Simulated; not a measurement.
# Timings for CAs: PBE, B2PLYP and more

CAs has 2 atoms, and is taken here as neutral and with spin multiplicity 4, which need not be its ground state. A run at the B2PLYP/def2-QZVPP level (146 basis functions) finished in 33 s, on 1 thread of an Arm Neoverse V1. Every run below took under five minutes.

Neighbour distances: C–As 1.84 Å. Single points, computed with an electronic-structure code. Settings: def2-QZVPP (146 functions); unrestricted. Hardware for each run: 1 thread of an Arm Neoverse V1.

| Method | Energy (hartree) | Wall time | Notes |
| --- | --- | --- | --- |
| BLYP | −2273.84387 | 22 s |  |
| PBE | −2273.41289 | 21 s |  |
| B97M-V | −2273.37686 | 74 s |  |
| r²SCAN | −2273.76617 | 45 s |  |
| HF | −2271.95438 | 27 s |  |
| B3LYP | −2273.83646 | 18 s |  |
| PBE0 | −2273.47283 | 15 s |  |
| ωB97M-V | −2273.65027 | 60 s |  |
| B2PLYP | −2273.34735 | 33 s | 15 frozen orbitals |

No ratio to PBE is drawn for the higher levels, because of searches for a lower state. ⟨S²⟩ of the unrestricted determinant reaches 4.42, against 3.75 for a pure spin state.

The B2PLYP run was launched with `dft run in.yaml --threads 1 --pin off --events-out ev --progress --plain --max-ram 2393MiB`.

Each time is the wall time of a single run on a host shared with other jobs, which makes it rough. The times of the program are those of a development build of December 2026. Unless noted, its times include a search for a lower state from other starts. Results belong to these settings; their convergence is not shown here.
